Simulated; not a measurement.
# WH6O4 at 2 levels of theory: results, times and hardware

WH6O4 has 11 atoms, and is taken here as neutral and with spin multiplicity 1. A geometry optimisation at the PBE0-D4/def2-mTZVP level (150 basis functions) needed 39 s, on 4 threads of an Arm Neoverse V2. Every run below took under a minute.

Neighbour distances at the start: W–O 1.90 to 1.95 Å, W–H 1.71 Å, O–H 0.96 Å. Geometry optimisation, computed with an electronic-structure code. Settings: def2-mTZVP (150 functions); core potential. PBE0-D4 took 39 s on 4 threads of an Arm Neoverse V2. Result: energy −371.46006 hartree, dipole 1.58 D.

Neighbour distances at the start: W–O 1.90 to 1.93 Å, W–H 1.70 to 1.71 Å, O–H 0.97 Å. Geometry optimisation, run with an electronic-structure code. Settings: def2-SVP (118 functions); core potential. PBE took 25 s on 2 threads of an Arm Neoverse V1. Result: energy −371.19804 hartree, dipole 1.54 D.

The PBE0-D4/def2-mTZVP run was launched with `dft run input.yaml --threads 4 --pin off --max-ram 5120MiB --backend cpu --events-out ev --progress --plain --runs-dir out`.

Times are wall-clock times, each measured once on a shared host, where other jobs can slow it. The program was a development build of December 2026, and later builds may differ in speed. Unless noted, its times include a search for a lower state from other starts. Results belong to these settings; their convergence is not shown here.
